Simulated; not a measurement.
How long does CCSD(T) take for C2H2O2?

C2H2O2 (SMILES OC#CO) has 6 atoms, and is taken here as neutral and with spin multiplicity 1. A run at the CCSD(T)/def2-TZVPP level (152 basis functions) took 23 s, on 2 threads of an Arm Neoverse V1. Every run below took under a minute.

Neighbour distances: C–O 1.31 Å, C–C 1.20 Å, O–H 0.96 Å. Single points, run with an electronic-structure code. Hardware for each run: 2 threads of an Arm Neoverse V1.

Method     Basis                       Energy (hartree)  Correlation energy (hartree)  HOMO–LUMO gap (eV)  Dipole (D)  Wall time  Notes
BLYP-D4    def2-TZVPP (152 functions)  −227.81131        –                             4.96                –           1.2 s
revPBE-D4  def2-TZVPP (152 functions)  −227.79257        –                             5.11                –           1.2 s
B97M-V     def2-TZVPP (152 functions)  −227.79622        –                             5.74                –           4.2 s
r²SCAN-D4  def2-TZVPP (152 functions)  −227.72481        –                             6.08                2.00        2.5 s      also forces
HSE06-D4   def2-TZVPP (152 functions)  −227.58587        –                             6.67                –           1.5 s
LC-ωPBE    def2-TZVPP (152 functions)  −227.69814        –                             12.40               –           1.4 s
PBE0-D4    def2-TZVPP (152 functions)  −227.59663        –                             7.44                –           1.4 s
PBE-QIDH   def2-TZVPP (152 functions)  −227.55535        –                             –                   –           2.6 s      4 frozen orbitals
MP2        def2-QZVPP (288 functions)  −227.44759        −0.82852                      –                   –           7.5 s      4 frozen orbitals
RPA@PBE    def2-TZVPP (152 functions)  −227.73961        −1.17317                      –                   –           2.5 s      4 frozen orbitals
CCSD(T)    def2-TZVPP (152 functions)  −227.41989        −0.81093                      –                   –           23 s       4 frozen orbitals

At the same numerical settings on the same kind of machine, PBE-QIDH/def2-TZVPP took about 2.1 times as long as BLYP-D4/def2-TZVPP, RPA@PBE/def2-TZVPP about 2.1 times and CCSD(T)/def2-TZVPP about 19 times. No ratio to BLYP-D4/def2-TZVPP is drawn for r²SCAN-D4/def2-TZVPP or MP2/def2-QZVPP, since the runs differ in settings.

The CCSD(T)/def2-TZVPP run was launched with:
    dft run in.yaml --threads 2 --pin off --events-out ev --progress --plain --max-ram 4352MiB

Times are wall-clock times, each measured once on a shared host, where other jobs can slow it. The program was a development build of December 2026, and later builds may differ in speed. Unless noted, its times include a search for a lower state from other starts. The results hold for the settings shown, and need not be converged.
